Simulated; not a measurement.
The cost of calculations on VAl6

VAl6 has 7 atoms, and is taken here with a charge of −1 and with spin multiplicity 1. A run at the MP2/def2-TZVPD level (306 basis functions) took 96 s, on 4 threads of an Arm Neoverse V1, building on an earlier run.

Neighbour distances: V–Al 2.50 to 2.51 Å, Al–Al 2.58 to 2.89 Å. Single points, computed with an electronic-structure code. Settings: no search from other starts. Each run used 4 threads of an Arm Neoverse V1.

Method        Basis                       Energy (hartree)  Correlation energy (hartree)  HOMO–LUMO gap (eV)  Wall time  Notes
PBE-D4        def2-TZVPD (306 functions)  −2397.66593       –                             0.09                12 s       started from an earlier run; also forces
revPBE-D4     def2-TZVPD (306 functions)  −2398.28705       –                             0.13                11 s       started from an earlier run
r²SCAN-D4     def2-TZVPD (306 functions)  −2398.45658       –                             0.46                24 s       started from an earlier run
HF            STO-3G (72 functions)       −2366.43543       –                             5.75                1.3 s
CAM-B3LYP-D4  def2-TZVPD (306 functions)  −2398.59217       –                             3.53                1.7 min    started from an earlier run
PBE0-D4       def2-TZVPD (306 functions)  −2397.74711       –                             1.98                94 s       started from an earlier run
PBE-QIDH      def2-TZVPD (306 functions)  −2397.04862       –                             –                   38 s       35 frozen orbitals; started from an earlier run
MP2           def2-TZVPD (306 functions)  −2395.20937       −0.97712                      –                   96 s       35 frozen orbitals; started from an earlier run

No ratio to PBE-D4/def2-TZVPD is drawn for the higher levels, since the runs differ in settings. The highest filled level lies above zero in at least one run, where the extra charge is then held only by the finite basis.

The MP2/def2-TZVPD run was launched with:
    dft run in.yaml --threads 4 --pin off --events-out ev --progress --plain --max-ram 4787MiB

Times are wall-clock times, each measured once on a shared host, where other jobs can slow it. The times of the program are those of a development build of December 2026. Results belong to these settings; their convergence is not shown here.
